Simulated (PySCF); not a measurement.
# C7H8FN: results and run times by method

C7H8FN (SMILES Cc1cc(F)ccc1N) has 17 atoms, and is taken here as neutral and with spin multiplicity 1. An NMR calculation at the PBE0/pcSseg-1 level (193 basis functions) finished in 28 s in PySCF, on 1 thread of an Arm Neoverse V2. Every run below took under a minute.

Neighbour distances include: C–F 1.36 Å, C–N 1.38 Å, C–C 1.38 to 1.50 Å, N–H 1.01 Å. NMR calculations with field gradients, computed with PySCF 2.14.0 (with in-house routines). Settings: pcSseg-1 (193 functions); density fitting. Hardware for each run: 1 thread of an Arm Neoverse V2.
- HCTH407 (also a triplet excitation): 36 s; mean C shielding 72.3 ppm, mean H shielding 27.55 ppm, HOMO–LUMO gap 3.79 eV
- PBE0 (also fields on a grid): 28 s; mean C shielding 70.3 ppm, mean H shielding 27.49 ppm, HOMO–LUMO gap 5.65 eV

No ratio is drawn from the two times, since the runs differ in settings.

Times are wall-clock times, each measured once on a host shared with other jobs, which makes it rough. The results hold for the settings shown, and need not be converged.
